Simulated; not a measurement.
Timings for BaS3: PBEsol and r²SCAN

The system is a periodic cell of composition BaS3. A relaxation of cell and atoms at the r²SCAN+rVV10 level (8 atoms, 4×4×4 k mesh) finished in 3.1 min, on 4 threads of an Arm Neoverse V1. Every run below took under five minutes.

Starting cell: 8 atoms, space group P-1, edges of 6.492, 5.489 and 6.083 Å, angles of 72.6°, 79.3° and 88°, 25.40 Å³ per atom. Relaxation of cell and atoms, computed with an electronic-structure code. Settings: plane waves to 500 eV with PAW; a 4×4×4 k mesh; no spin polarisation. r²SCAN+rVV10 took 3.1 min on 4 threads of an Arm Neoverse V1. Result: relaxed volume 26.30 Å³/atom, gap 1.64 eV.

Starting cell: 8 atoms, space group P-1, edges of 6.032, 6.111 and 6.130 Å, angles of 69.7°, 79.7° and 75°, 25.47 Å³ per atom. Relaxation of cell and atoms, computed with an electronic-structure code. Settings: plane waves to 420 eV with PAW; a 4×4×4 k mesh; no spin polarisation. PBEsol took 2.0 min on 4 threads of an Arm Neoverse V1. Result: relaxed volume 25.40 Å³/atom, gap 1.52 eV.

The r²SCAN+rVV10 run was launched with:
    dft run input.yaml --threads 4 --pin off --max-ram 4608MiB --backend cpu --events-out ev --progress --plain --runs-dir out

Times are wall-clock times, each measured once on a host shared with other jobs, which makes it rough. The program was a development build of December 2026, and later builds may differ in speed. Gaps are read on the k mesh, which can miss the band edges. The results hold for the settings shown, and need not be converged.
